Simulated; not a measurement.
# The cost of calculations on CH9O2PSi3

CH9O2PSi3 has 16 atoms, and is taken here as neutral and with spin multiplicity 3, which need not be its ground state. A run at the CCSD(T)/def2-SVP level (159 basis functions) needed 2.9 min, on 4 threads of an Arm Neoverse V1. Every run below took under five minutes.

Neighbour distances include: Si–P 2.28 Å, Si–O 1.66 Å, Si–C 1.87 Å, P–H 1.44 Å. Single points, computed with an electronic-structure code. Settings: unrestricted. Each run used 4 threads of an Arm Neoverse V1.

| Method | Basis | Energy (hartree) | Correlation energy (hartree) | Wall time | Notes |
| --- | --- | --- | --- | --- | --- |
| MP2 | def2-TZVPP (387 functions) | −1401.76993 | −1.10995 | 31 s | 23 frozen orbitals |
| CCSD(T) | def2-SVP (159 functions) | −1400.96270 | −0.98072 | 2.9 min | 23 frozen orbitals |

No ratio is drawn from the two times, since the runs differ in settings.

The CCSD(T)/def2-SVP run was launched with `dft run input.yaml --threads 4 --pin off --max-ram 7830MiB --events-out events.jsonl --progress --plain --runs-dir runs`.

Each time is the wall time of a single run on a shared host, where other jobs can slow it. The program was a development build of December 2026, and later builds may differ in speed. Unless noted, its times include a search for a lower state from other starts. Results belong to these settings; their convergence is not shown here.
